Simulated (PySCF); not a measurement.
# C3H7ClGeSi: results and run times by method

C3H7ClGeSi (SMILES ClC[SiH2]C#[C][GeH3]) has 13 atoms, and is taken here as neutral and with spin multiplicity 1. An NMR calculation at the PBE0/pcSseg-1 level (175 basis functions) finished in 20 s in PySCF, on 1 thread of an Arm Neoverse V2.

Neighbour distances include: Ge–C 1.89 Å, C–Cl 1.79 Å, Si–C 1.85 to 1.92 Å, C–C 1.21 Å. NMR calculations with field gradients, run with PySCF 2.14.0 (with in-house routines). Settings: pcSseg-1 (175 functions); density fitting. Each one ran with 1 thread of an Arm Neoverse V2.
- KT2: 24 s; mean C shielding 105.5 ppm, mean H shielding 27.70 ppm, HOMO–LUMO gap 5.08 eV
- PBE0: 20 s; mean C shielding 99.8 ppm, mean H shielding 27.88 ppm, HOMO–LUMO gap 7.26 eV

No ratio is drawn from the two times, since the runs differ in settings.

Times are wall-clock times, each measured once on a host shared with other jobs, which makes it rough. Results belong to these settings; their convergence is not shown here.
